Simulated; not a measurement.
What PBE and PBE0 cost for C2H3BO

C2H3BO has 7 atoms, and is taken here as neutral and with spin multiplicity 1. A geometry optimisation at the PBE0-D4/def2-TZVP level (142 basis functions) finished in 53 s, on 2 threads of an Arm Neoverse V2. Every run below took under a minute.

Neighbour distances at the start: B–O 1.22 Å, C–C 1.47 Å, B–C 1.55 Å, C–H 1.11 to 1.14 Å. Geometry optimisation, run with an electronic-structure code. Settings: def2-TZVP (142 functions). PBE0-D4 took 53 s on 2 threads of an Arm Neoverse V2. Result: energy −177.97596 hartree, dipole 3.97 D.

Neighbour distances at the start: B–O 1.20 Å, C–C 1.33 Å, B–C 1.52 Å, C–H 1.06 to 1.09 Å. Geometry optimisation, computed with an electronic-structure code. Settings: def2-SVP (71 functions). PBE-D4 took 8.0 s on 2 threads of an Arm Neoverse V2. Result: energy −177.63560 hartree, dipole 1.90 D.

The PBE0-D4/def2-TZVP run was launched with:
    dft run in.yaml --threads 2 --pin off --events-out ev --progress --plain --max-ram 4352MiB

Times are wall-clock times, each measured once on a host shared with other jobs, which makes it rough. The program was a development build of December 2026, and later builds may differ in speed. Unless noted, its times include a search for a lower state from other starts. Results belong to these settings; their convergence is not shown here.
